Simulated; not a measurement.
# SiNH4F: results and run times by method

SiNH4F has 7 atoms, and is taken here as neutral and with spin multiplicity 1. A geometry optimisation at the CAM-B3LYP/def2-SVP level (66 basis functions) finished in 9.6 s, on 1 thread of an Intel Xeon Platinum 8488C (Sapphire Rapids). Every run below took under a minute.

Neighbour distances at the start: Si–N 1.71 Å, Si–H 1.53 Å, F–H 0.93 Å, N–H 1.01 to 1.02 Å. No bond of normal length joins SiNH3 and HF, which come within 2.66 Å. Geometry optimisation, run with an electronic-structure code. Settings: def2-SVP (66 functions). CAM-B3LYP took 9.6 s on 1 thread of an Intel Xeon Platinum 8488C (Sapphire Rapids). Result: energy −446.20764 hartree, dipole 2.16 D.

Neighbour distances at the start: Si–N 1.72 Å, Si–H 1.53 Å, F–H 0.93 Å, N–H 1.02 Å. No bond of normal length joins SiNH3 and HF, which come within 2.66 Å. Geometry optimisation, run with an electronic-structure code. Settings: def2-SVP (66 functions). r²SCAN took 18 s on 2 threads of an Arm Neoverse V1. Result: energy −446.14921 hartree, dipole 2.64 D.

The CAM-B3LYP run was launched with `dft run input.yaml --threads 1 --pin off --max-ram 2048MiB --backend cpu --events-out ev --progress --plain --runs-dir out`.

Times are wall-clock times, each measured once on a shared host, where other jobs can slow it. The program was a development build of December 2026, and later builds may differ in speed. Unless noted, its times include a search for a lower state from other starts. Results belong to these settings; their convergence is not shown here.
